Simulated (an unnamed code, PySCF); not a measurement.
# Timings for C5H12: PBE, CCSD(T) and more

C5H12 (SMILES CCCCC) has 17 atoms, and is taken here as neutral and with spin multiplicity 1. A run at the CCSD(T)/def2-TZVPP level (323 basis functions) needed 4.1 min in the unnamed code, on one NVIDIA H100 GPU and 2 threads of an AMD EPYC 7R13 (Zen 3).

Neighbour distances: C–C 1.52 Å, C–H 1.09 to 1.10 Å. Single points, computed with the unnamed code. Each run used one NVIDIA H100 GPU and 2 threads of an AMD EPYC 7R13 (Zen 3).

| Method | Basis | Energy (hartree) | Correlation energy (hartree) | HOMO–LUMO gap (eV) | Dipole (D) | Wall time | Notes |
| --- | --- | --- | --- | --- | --- | --- | --- |
| LDA | def2-TZVPP (323 functions) | −195.93047 | – | 7.73 | – | 5.5 s |  |
| revPBE-D4 | def2-TZVPP (323 functions) | −197.80802 | – | 7.91 | – | 5.5 s |  |
| B97M-V | def2-TZVPP (323 functions) | −197.84378 | – | 8.43 | – | 9.0 s |  |
| r²SCAN-D4 | def2-TZVPP (323 functions) | −197.70933 | – | 8.91 | 0.07 | 11 s | also forces |
| HSE06-D4 | def2-TZVPP (323 functions) | −197.58262 | – | 9.25 | – | 3.9 s |  |
| LC-ωPBE | def2-TZVPP (323 functions) | −197.72240 | – | 14.84 | – | 6.0 s |  |
| PBE0-D4 | def2-TZVPP (323 functions) | −197.59657 | – | 10.02 | – | 5.5 s |  |
| B2PLYP | def2-TZVPP (323 functions) | −197.63858 | – | – | – | 8.5 s | 5 frozen orbitals |
| MP2 | def2-QZVPP (645 functions) | −197.36201 | −0.94632 | – | – | 5.5 s | 5 frozen orbitals |
| RPA@PBE | def2-TZVPP (323 functions) | −197.88247 | −1.52166 | – | – | 3.3 s | 5 frozen orbitals |
| CCSD(T) | def2-TZVPP (323 functions) | −197.39531 | −0.98915 | – | – | 4.1 min | 5 frozen orbitals |

No ratio to LDA/def2-TZVPP is drawn for the higher levels, because of different settings or a GPU on a shared host.

Neighbour distances at the start: C–C 1.53 Å, C–H 1.11 Å. Geometry optimisations, computed with the unnamed code.

| Method | Basis | Energy (hartree) | Dipole (D) | Wall time | Hardware |
| --- | --- | --- | --- | --- | --- |
| LDA | def2-SVP (130 functions) | −195.71258 | 0.05 | 4.0 s | 4 threads, Intel Xeon 6975P-C (Granite Rapids) |
| r²SCAN-D4 | def2-TZVP (227 functions) | −197.70591 | 0.09 | 71 s | 4 threads, AMD EPYC (Zen 3) |
| B3LYP-D4 | def2-TZVP (227 functions) | −197.86509 | 0.09 | 57 s | 4 threads, AMD EPYC (Zen 3) |

No ratio to LDA/def2-SVP is drawn for r²SCAN-D4/def2-TZVP or B3LYP-D4/def2-TZVP, since the runs differ in hardware and settings.

Another geometry was used too. Neighbour distances: C–C 1.53 Å, C–H 1.09 to 1.10 Å. Single points, run with PySCF 2.14.0. Settings: density fitting. Hardware for each run: 4 threads of an Intel Xeon 6975P-C (Granite Rapids).

| Method | Basis | Energy (hartree) | Correlation energy (hartree) | HOMO–LUMO gap (eV) | Dipole (D) | Notes |
| --- | --- | --- | --- | --- | --- | --- |
| PBE-D4 | def2-TZVPP (323 functions) | −197.55551 | – | 8.00 | 0.09 |  |
| r²SCAN-D4 | def2-TZVPP (323 functions) | −197.71059 | – | 9.04 | 0.09 |  |
| B3LYP-D4 | def2-TZVPP (323 functions) | −197.86973 | – | 9.60 | 0.09 |  |
| B2PLYP | def2-TZVPP (323 functions) | −197.63994 | – | – | – | 5 frozen orbitals |
| MP2 | cc-pVTZ (318 functions) | −197.29547 | −0.89235 | – | – | 5 frozen orbitals |
| CCSD(T) | cc-pVDZ (130 functions) | −197.17749 | −0.83005 | – | – | 5 frozen orbitals |

The CCSD(T)/def2-TZVPP run was launched with `dft run in.yaml --threads 2 --pin off --events-out ev --progress --plain --max-ram 32768MiB --backend cuda --devices 0, --max-vram 18GiB`.

Each time is the wall time of a single run on a host shared with other jobs, which makes it rough. Other jobs may have used the GPU too. The unnamed code was a development build of December 2026, and later builds may differ in speed. Unless noted, its times include a search for a lower state from other starts. Results belong to these settings; their convergence is not shown here.
